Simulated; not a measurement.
# CH4BClO at 11 levels of theory: results, times and hardware

CH4BClO has 8 atoms, and is taken here as neutral and with spin multiplicity 1. A run at the CCSD(T)/def2-TZVPP level (191 basis functions) took 18 s, on 2 threads of an Intel Xeon 6975P-C (Granite Rapids). Every run below took under a minute.

Neighbour distances: B–Cl 1.68 Å, B–O 1.20 Å, C–H 1.09 Å. No bond of normal length joins BOCl and CH4, which come within 2.93 Å. Single points, computed with an electronic-structure code. Each run used 2 threads of an Intel Xeon 6975P-C (Granite Rapids).

| Method | Basis | Energy (hartree) | Correlation energy (hartree) | HOMO–LUMO gap (eV) | Wall time | Notes |
| --- | --- | --- | --- | --- | --- | --- |
| LDA | def2-TZVPP (191 functions) | −598.23264 | – | – | 0.70 s |  |
| PBE-D4 | def2-TZVPP (191 functions) | −600.57456 | – | – | 0.95 s |  |
| B97M-V | def2-TZVPP (191 functions) | −600.81021 | – | – | 3.1 s |  |
| r²SCAN-D4 | def2-TZVPP (191 functions) | −600.82775 | – | – | 1.6 s |  |
| B3LYP-D4 | def2-TZVPP (191 functions) | −600.97190 | – | – | 1.4 s |  |
| PBE0-D4 | def2-TZVPP (191 functions) | −600.61913 | – | 9.82 | 1.4 s |  |
| ωB97M-V | def2-TZVPP (191 functions) | −600.85510 | – | – | 3.6 s |  |
| B2PLYP | def2-TZVPP (191 functions) | −600.70039 | – | – | 2.5 s | 8 frozen orbitals |
| MP2 | def2-QZVPP (361 functions) | −600.17884 | −0.76410 | – | 8.0 s | 8 frozen orbitals |
| RPA@PBE | def2-TZVPP (191 functions) | −600.50411 | −1.15076 | – | 2.7 s | 8 frozen orbitals |
| CCSD(T) | def2-TZVPP (191 functions) | −600.16632 | −0.77122 | – | 18 s | 8 frozen orbitals |

With matching settings and hardware, B2PLYP/def2-TZVPP took about 0.78 times as long as B97M-V/def2-TZVPP, RPA@PBE/def2-TZVPP about 0.84 times and CCSD(T)/def2-TZVPP about 5.6 times. A ratio under one can come from fewer iterations or a quieter host. No ratio to B97M-V/def2-TZVPP is drawn for MP2/def2-QZVPP, since the runs differ in settings.

The CCSD(T)/def2-TZVPP run was launched with `dft run in.yaml --threads 2 --pin off --events-out ev --progress --plain --max-ram 4352MiB`.

Times are wall-clock times, each measured once on a host shared with other jobs, which makes it rough. The program was a development build of December 2026, and later builds may differ in speed. Unless noted, its times include a search for a lower state from other starts. Results belong to these settings; their convergence is not shown here.
